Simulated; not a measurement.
# YH3O3: results and run times by method

YH3O3 has 7 atoms, and is taken here with a charge of +1 and with spin multiplicity 2. A run at the PBE0-D4/def2-TZVP level (151 basis functions) finished in 3.4 s, on 4 threads of an Intel Xeon Platinum 8375C (Ice Lake), building on an earlier run. Every run below took under ten seconds.

Neighbour distances: Y–O 2.00 to 2.29 Å, O–O 1.46 Å, Y–H 2.01 Å, O–H 0.96 to 0.97 Å. Single points, run with an electronic-structure code. Settings: def2-TZVP (151 functions); unrestricted; no search from other starts; core potential; started from an earlier run. Each one ran with 4 threads of an Intel Xeon Platinum 8375C (Ice Lake).
- PBE-D4: 2.5 s; energy −265.37847 hartree
- r²SCAN-D4: 4.1 s; energy −265.50623 hartree
- PBE0-D4: 3.4 s; energy −265.33634 hartree

No ratio to PBE-D4 is drawn for r²SCAN-D4 or PBE0-D4, because of a start from an earlier run.

The PBE0-D4 run was launched with `dft run in.yaml --threads 4 --pin off --events-out ev --progress --plain --max-ram 3916MiB`.

Times are wall-clock times, each measured once on a host shared with other jobs, which makes it rough. The times of the program are those of a development build of December 2026. Results belong to these settings; their convergence is not shown here.
